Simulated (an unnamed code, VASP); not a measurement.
# The cost of calculations on MoAu

The system is a crystal of composition MoAu. A relaxation of cell and atoms at the r²SCAN level (2 atoms, 5×5×5 k mesh) took 13 min in VASP, with 1 MPI rank on an AMD EPYC 7R13 (Zen 3).

Starting cell: 2 atoms, space group Pm-3m, edges of 3.306 Å, angles of 90°, 18.07 Å³ per atom. Relaxation of cell and atoms, run with VASP 6.6.1. Settings: plane waves to 600 eV with PAW (Au, Mo_sv); a 5×5×5 k mesh; no spin polarisation; symmetry off. r²SCAN took 13 min with 1 MPI rank on an AMD EPYC 7R13 (Zen 3). Result: relaxed volume 16.63 Å³/atom, no gap.

The time of r²SCAN includes a first step with PBE, which took 39 s. A busy host probably lengthened the run of r²SCAN.

Starting cell: 2 atoms, space group Pm-3m, edges of 3.241 Å, angles of 90°, 17.02 Å³ per atom. Relaxation of cell and atoms, computed with the unnamed code. Settings: plane waves to 420 eV with PAW; an 18×18×18 k mesh; no spin polarisation; PBE. Result: relaxed volume 16.89 Å³/atom, no gap.

Each step of the r²SCAN run was launched with `mpirun -np 1 vasp_std > vasp.out`.

Each time is the wall time of a single run on a host shared with other jobs, which makes it rough. Results belong to these settings; their convergence is not shown here.
